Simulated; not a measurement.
# BSi2H4F at 2 levels of theory: results, times and hardware

BSi2H4F (SMILES B[SiH](F)[SiH]) has 8 atoms, and is taken here as neutral and with spin multiplicity 1. A run at the r²SCAN-D4/def2-SVP level (84 basis functions) finished in 1.1 s, on 2 threads of an Arm Neoverse V2. Every run below took under ten seconds.

Neighbour distances include: Si–Si 2.32 Å, Si–F 1.65 Å, B–Si 1.93 Å, Si–H 1.48 to 1.51 Å. Single points, run with an electronic-structure code. Each run used 2 threads of an Arm Neoverse V2.
- r²SCAN-D4 (def2-SVP, 84 functions; no search from other starts): 1.1 s; energy −705.61142 hartree
- HF (STO-3G, 32 functions): 0.10 s; energy −695.84913 hartree

No ratio is drawn from the two times, since the runs differ in settings.

The r²SCAN-D4/def2-SVP run was launched with `dft run input.yaml --threads 2 --pin off --max-ram 4350MiB --events-out events.jsonl --progress --plain --runs-dir runs`.

Times are wall-clock times, each measured once on a host shared with other jobs, which makes it rough. The program was a development build of December 2026, and later builds may differ in speed. Unless noted, its times include a search for a lower state from other starts. Results belong to these settings; their convergence is not shown here.
